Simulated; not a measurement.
# K3Sb at 2 levels of theory: results, times and hardware

The system is a crystal of composition K3Sb. A relaxation of cell and atoms at the r²SCAN+rVV10 level (4 atoms, 4×4×4 k mesh) needed 56 s, on 2 threads of an AMD EPYC (Zen 3). Every run below took under five minutes.

Starting cell: 4 atoms, space group Pm-3m, edges of 5.379 Å, angles of 90°, 38.90 Å³ per atom. Relaxation of cell and atoms, computed with an electronic-structure code. Settings: plane waves to 500 eV with PAW; a 4×4×4 k mesh; no spin polarisation. r²SCAN+rVV10 took 56 s on 2 threads of an AMD EPYC (Zen 3). Result: relaxed volume 38.66 Å³/atom, no gap.

Starting cell: 8 atoms, space group P1, edges of 10.673, 5.344 and 5.382 Å, angles of 91°, 89.8° and 89.4°, 38.36 Å³ per atom. Relaxation of cell and atoms, run with an electronic-structure code. Further output: fields on a grid. Settings: plane waves to 420 eV with PAW; a 2×4×4 k mesh; no spin polarisation. PBEsol took 2.1 min on 2 threads of an AMD EPYC (Zen 3). Result: relaxed volume 38.84 Å³/atom, no gap.

The r²SCAN+rVV10 run was launched with `dft run input.yaml --threads 2 --pin off --max-ram 2211MiB --backend cpu --events-out ev --progress --plain --runs-dir out`.

Each time is the wall time of a single run on a shared host, where other jobs can slow it. The program was a development build of December 2026, and later builds may differ in speed. The results hold for the settings shown, and need not be converged.
